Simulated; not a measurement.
# What r²SCAN and CCSD(T) cost for C5H5FOSe

C5H5FOSe (SMILES O=C1C=C(F)[Se]CC1) has 13 atoms, and is taken here as neutral and with spin multiplicity 1. A run at the CCSD(T)/def2-SVP level (155 basis functions) took 64 s, on 4 threads of an Arm Neoverse V1.

Neighbour distances include: C–Se 1.90 to 1.98 Å, C–F 1.34 Å, C–O 1.23 Å, C–C 1.36 to 1.53 Å. Single points, run with an electronic-structure code. Hardware for each run: 4 threads of an Arm Neoverse V1.
- MP2 (def2-TZVPP, 335 functions; 16 frozen orbitals): 14 s; energy −2768.05533 hartree, correlation energy −1.54793 hartree
- CCSD(T) (def2-SVP, 155 functions; 16 frozen orbitals): 64 s; energy −2767.11930 hartree, correlation energy −1.34254 hartree

No cost ratio is given, since the runs differ in settings.

Another geometry was used too. Neighbour distances include: C–Se 1.87 to 1.97 Å, C–F 1.34 Å, C–O 1.21 Å, C–C 1.34 to 1.52 Å. Single point, run with an electronic-structure code. Settings: def2-SVP (155 functions); no search from other starts. r²SCAN-D4 took 2.7 s on 4 threads of an Arm Neoverse V1. Result: energy −2769.37526 hartree.

The CCSD(T)/def2-SVP run was launched with `dft run input.yaml --threads 4 --pin off --max-ram 7830MiB --events-out events.jsonl --progress --plain --runs-dir runs`.

Each time is the wall time of a single run on a shared host, where other jobs can slow it. The times of the program are those of a development build of December 2026. Unless noted, its times include a search for a lower state from other starts. Results belong to these settings; their convergence is not shown here.
